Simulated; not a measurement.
Timings for CH4AlN: r²SCAN and PBE0

CH4AlN (SMILES C[NH][Al]) has 7 atoms, and is taken here as neutral and with spin multiplicity 3, which need not be its ground state. A run at the PBE0/def2-TZVPD level (153 basis functions) finished in 14 s, on 1 thread of an Intel Xeon at 2.5 GHz (Skylake/Cascade Lake). Every run below took under a minute.

Neighbour distances: Al–N 1.81 Å, C–N 1.45 Å, N–H 1.02 Å, C–H 1.10 to 1.11 Å. Single point, computed with an electronic-structure code. Settings: def2-TZVPD (153 functions); unrestricted. PBE0 took 14 s on 1 thread of an Intel Xeon at 2.5 GHz (Skylake/Cascade Lake). Result: energy −337.42055 hartree.

Another geometry was used too. Neighbour distances: Al–N 1.79 Å, C–N 1.46 Å, N–H 1.02 Å, C–H 1.09 to 1.10 Å. Single point, computed with an electronic-structure code. Settings: def2-SVP (66 functions); unrestricted; no search from other starts. r²SCAN-D4 took 4.5 s on 1 thread of an Intel Xeon at 2.5 GHz (Skylake/Cascade Lake). Result: energy −337.37312 hartree.

The PBE0/def2-TZVPD run was launched with:
    dft run input.yaml --threads 1 --pin off --max-ram 2610MiB --events-out events.jsonl --progress --plain --runs-dir runs

Times are wall-clock times, each measured once on a host shared with other jobs, which makes it rough. The times of the program are those of a development build of December 2026. Unless noted, its times include a search for a lower state from other starts. The results hold for the settings shown, and need not be converged.
